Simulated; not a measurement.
# How long does PBE0 take for LiBNF?

LiBNF (SMILES [Li][N]=BF) has 4 atoms, and is taken here as neutral and with spin multiplicity 3, which need not be its ground state. A run at the PBE0/def2-TZVPD level (131 basis functions) finished in 20 s, on 1 thread of an AMD EPYC (Zen 3). Every run below took under a minute.

Neighbour distances: B–F 1.31 Å, B–N 1.27 Å, Li–N 1.72 Å. Single point, run with an electronic-structure code. Settings: def2-TZVPD (131 functions); unrestricted. PBE0 took 20 s on 1 thread of an AMD EPYC (Zen 3). Result: energy −186.74927 hartree.

Another geometry was used too. Neighbour distances: B–F 1.31 Å, B–N 1.26 Å, Li–N 1.69 Å. Single point, run with an electronic-structure code. Settings: def2-SVP (51 functions); unrestricted; no search from other starts. r²SCAN-D4 took 16 s on 1 thread of an AMD EPYC (Zen 3). Result: energy −186.64267 hartree.

The PBE0/def2-TZVPD run was launched with `dft run input.yaml --threads 1 --pin off --max-ram 2610MiB --events-out events.jsonl --progress --plain --runs-dir runs`.

Each time is the wall time of a single run on a host shared with other jobs, which makes it rough. The program was a development build of December 2026, and later builds may differ in speed. Unless noted, its times include a search for a lower state from other starts. The results hold for the settings shown, and need not be converged.
